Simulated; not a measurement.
What HF and r²SCAN cost for CHBF2Sn

CHBF2Sn has 6 atoms, and is taken here as neutral and with spin multiplicity 1. A run at the r²SCAN-D4/def2-SVP level (87 basis functions) needed 2.2 s, on 1 thread of an Arm Neoverse V1. Every run below took under ten seconds.

Neighbour distances include: Sn–F 2.06 Å, Sn–C 2.22 Å, B–F 1.28 Å, B–C 1.38 Å. Single points, run with an electronic-structure code. Each one ran with 1 thread of an Arm Neoverse V1.

Method     Basis                    Energy (hartree)  Wall time  Notes
r²SCAN-D4  def2-SVP (87 functions)  −477.33373        2.2 s      no search from other starts; core potential
HF         STO-3G (48 functions)    −6221.67930       0.64 s

No ratio is drawn from the two times, since the runs differ in settings.

The r²SCAN-D4/def2-SVP run was launched with:
    dft run input.yaml --threads 1 --pin off --max-ram 2610MiB --events-out events.jsonl --progress --plain --runs-dir runs

Times are wall-clock times, each measured once on a host shared with other jobs, which makes it rough. The times of the program are those of a development build of December 2026. Unless noted, its times include a search for a lower state from other starts. Results belong to these settings; their convergence is not shown here.
